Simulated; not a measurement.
# C3H8O3Si2: results and run times by method

C3H8O3Si2 (SMILES [SiH3]O[SiH]1OC=CCO1) has 16 atoms, and is taken here as neutral and with spin multiplicity 1. A run at the CCSD(T)/def2-SVP level (160 basis functions) needed 56 s, on 4 threads of an Arm Neoverse V1. Every run below took under a minute.

Neighbour distances include: Si–O 1.64 to 1.68 Å, C–O 1.37 to 1.42 Å, C–C 1.34 to 1.51 Å, Si–H 1.47 to 1.49 Å. Single points, computed with an electronic-structure code. Hardware for each run: 4 threads of an Arm Neoverse V1.

| Method | Basis | Energy (hartree) | Correlation energy (hartree) | Wall time | Notes |
| --- | --- | --- | --- | --- | --- |
| MP2 | def2-TZVPP (382 functions) | −922.46652 | −1.41219 | 14 s | 16 frozen orbitals |
| CCSD(T) | def2-SVP (160 functions) | −921.64288 | −1.22141 | 56 s | 16 frozen orbitals |

No cost ratio is given, since the runs differ in settings.

Another geometry was used too. Neighbour distances include: Si–O 1.60 to 1.64 Å, C–O 1.35 to 1.41 Å, C–C 1.32 to 1.50 Å, Si–H 1.45 to 1.46 Å. Single point, run with an electronic-structure code. Settings: def2-SVP (160 functions); no search from other starts. r²SCAN-D4 took 2.1 s on 4 threads of an Arm Neoverse V1. Result: energy −923.23841 hartree.

The CCSD(T)/def2-SVP run was launched with `dft run input.yaml --threads 4 --pin off --max-ram 7830MiB --events-out events.jsonl --progress --plain --runs-dir runs`.

Times are wall-clock times, each measured once on a shared host, where other jobs can slow it. The program was a development build of December 2026, and later builds may differ in speed. Unless noted, its times include a search for a lower state from other starts. Results belong to these settings; their convergence is not shown here.
